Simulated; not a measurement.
# Timings for ThPbI6: PBEsol and r²SCAN

The system is a crystal of composition ThPbI6. A relaxation at fixed volume at the r²SCAN-D4 level (8 atoms, 2×4×4 k mesh) took 48 s, on 8 threads of an Arm Neoverse V1. Every run below took under a minute.

Starting cell: 8 atoms, space group Amm2, edges of 10.124, 8.356 and 8.356 Å, angles of 30.9°, 90° and 90°, 45.34 Å³ per atom. Relaxations at fixed volume, computed with an electronic-structure code. Settings: a 2×4×4 k mesh; no spin polarisation. Each one ran with 8 threads of an Arm Neoverse V1.

| Method | Basis | Gap (eV) | Wall time |
| --- | --- | --- | --- |
| PBEsol-D3(BJ) | PAW, 420 eV | 1.47 | 34 s |
| r²SCAN-D4 | PAW, 500 eV | 1.87 | 48 s |

No cost ratio is given, since the runs differ in settings.

The r²SCAN-D4 run was launched with `dft run input.yaml --threads 8 --pin off --max-ram 12288MiB --backend cpu --events-out ev --progress --plain --runs-dir out`.

Each time is the wall time of a single run on a host shared with other jobs, which makes it rough. The times of the program are those of a development build of December 2026. Gaps are read on the k mesh, which can miss the band edges. Results belong to these settings; their convergence is not shown here.
